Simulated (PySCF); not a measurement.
# What HSE06 and PBE0 cost for C5H8O2Se

C5H8O2Se (SMILES COC(=O)C1CC[Se]1) has 16 atoms, and is taken here as neutral and with spin multiplicity 1. A TDDFT calculation at the PBE0/def2-SVPD level (251 basis functions) needed 64 s in PySCF, on 1 thread of an Arm Neoverse V1. Every run below took under five minutes.

Neighbour distances: C–Se 1.99 to 2.00 Å, C–O 1.20 to 1.42 Å, C–C 1.50 to 1.53 Å, C–H 1.09 Å. TDDFT calculation with polarisability and fields on a grid, computed with PySCF 2.14.0 (with in-house routines). Settings: def2-SVPD (251 functions); density fitting. PBE0 (6 singlets and 2 triplets) took 64 s on 1 thread of an Arm Neoverse V1. Result: lowest singlet excitation 3.55 eV, HOMO–LUMO gap 5.13 eV.

Neighbour distances: C–Se 1.99 to 2.00 Å, C–O 1.20 to 1.42 Å, C–C 1.50 to 1.53 Å, C–H 1.09 Å. NMR calculation, run with PySCF 2.14.0 (with in-house routines). Settings: pcSseg-1 (200 functions); density fitting. HSE06 took 60 s on 1 thread of an Intel Xeon Platinum 8375C (Ice Lake). Result: mean C shielding 119.9 ppm, mean H shielding 28.14 ppm, HOMO–LUMO gap 4.46 eV.

Each time is the wall time of a single run on a shared host, where other jobs can slow it. Results belong to these settings; their convergence is not shown here.
